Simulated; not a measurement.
# Timings for CH6OSiZn: PBE, CCSD(T) and more

CH6OSiZn (SMILES [SiH3]O[CH2][ZnH]) has 10 atoms, and is taken here as neutral and with spin multiplicity 1. A run at the CCSD(T)/def2-TZVPP level (252 basis functions) finished in 2.1 min, on 4 threads of an Arm Neoverse V2. Every run below took under five minutes.

Neighbour distances include: Zn–C 1.97 Å, Si–O 1.64 Å, C–O 1.44 Å, Zn–H 1.54 Å. Single points, run with an electronic-structure code. Each one ran with 4 threads of an Arm Neoverse V2.

| Method | Basis | Energy (hartree) | Correlation energy (hartree) | HOMO–LUMO gap (eV) | Dipole (D) | Wall time | Notes |
| --- | --- | --- | --- | --- | --- | --- | --- |
| PBE-D4 | def2-TZVPP (252 functions) | −2185.31912 | – | 4.57 | 1.08 | 2.2 s | also forces |
| r²SCAN-D4 | def2-TZVPP (252 functions) | −2185.77087 | – | 5.16 | 1.12 | 4.3 s | also forces |
| B3LYP-D4 | def2-TZVPP (252 functions) | −2185.96741 | – | 6.09 | 1.16 | 4.2 s | also forces |
| PBE0-D4 | def2-TZVPP (252 functions) | −2185.37289 | – | 6.54 | – | 2.8 s |  |
| ωB97X-V | def2-TZVPP (252 functions) | −2185.62387 | – | 10.64 | – | 7.0 s |  |
| B2PLYP | def2-TZVPP (252 functions) | −2185.38498 | – | – | – | 4.7 s | 16 frozen orbitals |
| MP2 | def2-QZVPP (464 functions) | −2184.19365 | −1.13016 | – | – | 17 s | 16 frozen orbitals |
| CCSD(T) | def2-TZVPP (252 functions) | −2184.08603 | −1.07893 | – | – | 2.1 min | 16 frozen orbitals |

On like hardware and at like settings, r²SCAN-D4/def2-TZVPP took about 2.0 times as long as PBE-D4/def2-TZVPP, and B3LYP-D4/def2-TZVPP about 1.9 times. No ratio to PBE-D4/def2-TZVPP is drawn for the other higher levels, since the runs differ in settings.

The CCSD(T)/def2-TZVPP run was launched with `dft run in.yaml --threads 4 --pin off --events-out ev --progress --plain --max-ram 10444MiB`.

Times are wall-clock times, each measured once on a shared host, where other jobs can slow it. The program was a development build of December 2026, and later builds may differ in speed. Unless noted, its times include a search for a lower state from other starts. The results hold for the settings shown, and need not be converged.
